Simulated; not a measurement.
C129: results and run times by method

The system is a supercell of composition C129 with a charge of −2 per cell. A run at the HSE06 level (129 atoms, 1×1×1 shifted k mesh) finished in 14 min, on 7 threads of an Arm Neoverse V2.

Cell: 129 atoms, edges of 10.052 Å, angles of 60°, 5.57 Å³ per atom. Single point with forces, populations and analysis of states, run with an electronic-structure code. Settings: plane waves to 420 eV with PAW; a 1×1×1 shifted k mesh; no spin polarisation; symmetry off. HSE06 took 14 min on 7 threads of an Arm Neoverse V2. Result: gap 1.83 eV, largest force 0.328 eV/Å.

Starting cell: 129 atoms, edges of 10.052 Å, angles of 60°, 5.57 Å³ per atom. Its atoms' positions may differ from those above. Relaxation of the atoms, computed with an electronic-structure code. Further output: populations. Settings: plane waves to 420 eV with PAW; a 1×1×1 shifted k mesh; no spin polarisation; symmetry off. PBEsol took 6.5 min on 7 threads of an Arm Neoverse V2. Result: gap 1.01 eV.

The HSE06 run was launched with:
    dft run in.yaml --threads 7 --pin off --max-ram 26600MiB --runs-dir r --events-out ev --progress --plain

Each time is the wall time of a single run on a shared host, where other jobs can slow it. The times of the program are those of a development build of December 2026. Gaps lie between the cell's highest filled and lowest empty level on the k mesh. The 1×1×1 mesh is coarse, and a denser one would cost more. Results belong to these settings; their convergence is not shown here.
